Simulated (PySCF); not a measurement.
# C5H7GeNSe at 2 levels of theory: results, times and hardware

C5H7GeNSe (SMILES C=[C]([GeH3])c1c[se]cn1) has 15 atoms, and is taken here as neutral and with spin multiplicity 1. An NMR calculation at the ωB97X-D/6-31G* level (162 basis functions) needed 38 s in PySCF, on 1 thread of an Arm Neoverse V1. Every run below took under a minute.

Neighbour distances include: C–Se 1.85 to 1.88 Å, Ge–C 1.96 Å, C–N 1.28 to 1.36 Å, C–C 1.33 to 1.45 Å. NMR calculations, run with PySCF 2.14.0 (with in-house routines). Settings: density fitting. Each one ran with 1 thread of an Arm Neoverse V1.

| Method | Basis | Mean C shielding (ppm) | Mean H shielding (ppm) | HOMO–LUMO gap (eV) | Wall time |
| --- | --- | --- | --- | --- | --- |
| KT3 | cc-pVDZ (173 functions) | 66.8 | 26.06 | 3.38 | 49 s |
| ωB97X-D | 6-31G* (162 functions) | 60.6 | 26.60 | 8.65 | 38 s |

No ratio is drawn from the two times, since the runs differ in settings.

Times are wall-clock times, each measured once on a shared host, where other jobs can slow it. The results hold for the settings shown, and need not be converged.
